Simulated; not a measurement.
What PBE and r²SCAN cost for Ta2V3Mn

The system is a crystal of composition Ta2V3Mn. A run at the r²SCAN level (6 atoms, 9×9×9 k mesh) took 1.7 min, on 2 threads of an Arm Neoverse N1. Every run below took under five minutes.

Cell: 6 atoms, space group R-3m, edges of 4.917 Å, angles of 61.4°, 14.46 Å³ per atom. Single points with forces and stress, computed with an electronic-structure code. Settings: no spin polarisation.

Method  Basis        k mesh  Gap (eV)  Pressure (GPa)  Largest force (eV/Å)  Wall time  Hardware                    Notes
PBE     PAW, 420 eV  6×6×6   none      2.6             0.002                 9.5 s      1 thread, Arm Neoverse V1
PBEsol  PAW, 500 eV  9×9×9   none      −4.8            0.008                 76 s       2 threads, Arm Neoverse N1  also Bader charges and fields on a grid
r²SCAN  PAW, 500 eV  9×9×9   none      −0.6            0.013                 1.7 min    2 threads, Arm Neoverse N1  also Bader charges and fields on a grid

No ratio to PBE is drawn for r²SCAN, since the runs differ in hardware and settings.

The r²SCAN run was launched with:
    dft run input.yaml --threads 2 --pin off --max-ram 4096MiB --backend cpu --events-out ev --progress --plain --runs-dir out

Times are wall-clock times, each measured once on a shared host, where other jobs can slow it. The times of the program are those of a development build of December 2026. The results hold for the settings shown, and need not be converged.
